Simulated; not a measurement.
# C4H5BrN2: results and run times by method

C4H5BrN2 (SMILES Cc1[nH]cnc1Br) has 12 atoms, and is taken here as neutral and with spin multiplicity 1. A run at the CCSD(T)/def2-SVP level (141 basis functions) took 61 s, on 2 threads of an Arm Neoverse V2.

Neighbour distances include: C–Br 1.89 Å, C–N 1.32 to 1.39 Å, C–C 1.39 to 1.49 Å, N–H 1.02 Å. Single points, run with an electronic-structure code. Each run used 2 threads of an Arm Neoverse V2.
- MP2 (def2-TZVPP, 304 functions; 15 frozen orbitals): 14 s; energy −2837.10988 hartree, correlation energy −1.32929 hartree
- CCSD(T) (def2-SVP, 141 functions; 15 frozen orbitals): 61 s; energy −2836.33767 hartree, correlation energy −1.16627 hartree

No ratio is drawn from the two times, since the runs differ in settings.

Another geometry was used too. Neighbour distances include: C–Br 1.87 Å, C–N 1.30 to 1.37 Å, C–C 1.37 to 1.48 Å, N–H 1.01 Å. Single point, computed with an electronic-structure code. Settings: def2-SVP (141 functions); no search from other starts. r²SCAN-D4 took 3.3 s on 2 threads of an Arm Neoverse V2. Result: energy −2838.43215 hartree, HOMO–LUMO gap 5.27 eV.

The CCSD(T)/def2-SVP run was launched with `dft run input.yaml --threads 2 --pin off --max-ram 5220MiB --events-out events.jsonl --progress --plain --runs-dir runs`.

Times are wall-clock times, each measured once on a host shared with other jobs, which makes it rough. The times of the program are those of a development build of December 2026. Unless noted, its times include a search for a lower state from other starts. The results hold for the settings shown, and need not be converged.
